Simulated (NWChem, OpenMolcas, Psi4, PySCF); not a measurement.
What PBE and CCSD(T) cost for CH3BF3Ge

CH3BF3Ge (SMILES [CH3][Ge+]([F])[B](F)F) has 9 atoms, and is taken here with a charge of +1 and with spin multiplicity 1. A run at the CCSD(T)/def2-SVP level (117 basis functions) finished in 1.9 min in PySCF, on 1 thread of an Intel Xeon 6975P-C (Granite Rapids).

Neighbour distances include: Ge–F 1.73 Å, Ge–C 2.00 Å, B–Ge 2.23 Å, B–F 1.27 to 1.28 Å. Single points, computed with PySCF 2.14.0.

Method     Basis                     Energy (hartree)  Correlation energy (hartree)  HOMO–LUMO gap (eV)  Wall time  Hardware                                             Notes
PBE        def2-SVP (117 functions)  −2439.90578       –                             3.56                29 s       1 thread, Intel Xeon 6975P-C (Granite Rapids)
SVWN5      def2-SVP (117 functions)  −2434.90593       –                             3.48                14 s       1 thread, Intel Xeon 6975P-C (Granite Rapids)
TPSS       def2-SVP (117 functions)  −2440.60329       –                             3.73                44 s       1 thread, Intel Xeon 6975P-C (Granite Rapids)
r²SCAN     def2-SVP (117 functions)  −2440.41670       –                             3.99                44 s       1 thread, Intel Xeon 6975P-C (Granite Rapids)
HF         def2-SVP (117 functions)  −2437.28888       –                             11.99               25 s       1 thread, Intel Xeon Platinum 8259CL (Cascade Lake)  also forces
B3LYP      def2-SVP (117 functions)  −2440.63895       –                             5.22                26 s       1 thread, Intel Xeon 6975P-C (Granite Rapids)
CAM-B3LYP  def2-SVP (117 functions)  −2440.59946       –                             8.05                40 s       1 thread, Intel Xeon 6975P-C (Granite Rapids)
PBE0       def2-SVP (117 functions)  −2439.96140       –                             5.73                26 s       1 thread, Intel Xeon 6975P-C (Granite Rapids)
B2PLYP     def2-SVP (117 functions)  −2439.92482       –                             –                   69 s       1 thread, Arm Neoverse N1                            14 frozen orbitals
MP2        6-31G** (117 functions)   −2438.52050       −0.96349                      –                   76 s       1 thread, Intel Xeon Platinum 8259CL (Cascade Lake)  14 frozen orbitals; also forces
CCSD(T)    def2-SVP (117 functions)  −2438.31146       −1.02258                      –                   1.9 min    1 thread, Intel Xeon 6975P-C (Granite Rapids)        14 frozen orbitals

On like hardware and at like settings, r²SCAN/def2-SVP took about 1.5 times as long as PBE/def2-SVP, PBE0/def2-SVP about 0.87 times and CCSD(T)/def2-SVP about 3.9 times. A ratio under one can come from fewer iterations or a quieter host. No ratio to PBE/def2-SVP is drawn for B2PLYP/def2-SVP or MP2/6-31G**, since the runs differ in hardware or settings.

The geometry is the same as above. Single points, run with Psi4 1.11.

Method      Basis                     Energy (hartree)  Correlation energy (hartree)  HOMO–LUMO gap (eV)  Hardware                                               Notes
PBE         def2-SVP (117 functions)  −2439.90578       –                             3.56                1 thread, Intel Xeon Platinum 8259CL (Cascade Lake)
r²SCAN      def2-SVP (117 functions)  −2440.41651       –                             3.99                1 thread, Intel Xeon Platinum 8259CL (Cascade Lake)
HF          def2-SVP (117 functions)  −2437.28888       –                             11.99               1 thread, Intel Xeon Platinum 8488C (Sapphire Rapids)
ωB97M-V     def2-SVP (117 functions)  −2440.36921       –                             9.83                1 thread, Intel Xeon Platinum 8488C (Sapphire Rapids)
DSD-PBEP86  def2-SVP (117 functions)  −2439.13445       –                             –                   1 thread, AMD EPYC 9R14 (Zen 4)                        14 frozen orbitals; density fitting for correlation
MP2         6-31G** (117 functions)   −2438.52050       −0.96349                      –                   1 thread, Intel Xeon Platinum 8488C (Sapphire Rapids)  14 frozen orbitals
CCSD        def2-SVP (117 functions)  −2438.28717       −0.99829                      –                   1 thread, AMD EPYC 7R43 (Zen 3)                        14 frozen orbitals

No ratio to PBE/def2-SVP is drawn for the higher levels, since the runs differ in hardware or settings.

The geometry is the same as above. Single points, computed with OpenMolcas 26.06. Settings: def2-SVP (117 functions). Each run used 1 thread of an Intel Xeon Platinum 8375C (Ice Lake).

Method  Energy (hartree)  Correlation energy (hartree)  HOMO–LUMO gap (eV)  Notes
PBE     −2439.90578       –                             3.56                also forces
r²SCAN  −2440.41660       –                             3.99                also forces
HF      −2437.28888       –                             11.99               also forces
B3LYP   −2440.63895       –                             5.22                also forces
B2PLYP  −2439.92482       –                             –                   14 frozen orbitals
MP2     −2438.26746       −0.97858                      –                   14 frozen orbitals

The geometry is the same as above. Single points, computed with NWChem 7.3.0.

Method        Basis                              Energy (hartree)  Correlation energy (hartree)  Hardware                                               Notes
Slater        x2c-SVPall (117 functions)         −2461.08580       –                             1 thread, AMD EPYC 7R43 (Zen 3)                        ZORA
M05-2X-D3(0)  6-311+G**/LANL2DZ (136 functions)  −367.95104        –                             1 thread, AMD EPYC 7R43 (Zen 3)                        core potential; also forces
MP2           6-31G** (117 functions)            −2438.52050       −0.96349                      1 thread, Intel Xeon Platinum 8488C (Sapphire Rapids)  14 frozen orbitals; also forces

No ratio to Slater/x2c-SVPall is drawn for M05-2X-D3(0)/6-311+G**/LANL2DZ or MP2/6-31G**, since the runs differ in hardware or settings.

The CCSD(T)/def2-SVP run was launched with:
    OMP_NUM_THREADS=1 python calc.py

Times are wall-clock times, each measured once on a host shared with other jobs, which makes it rough. The results hold for the settings shown, and need not be converged.
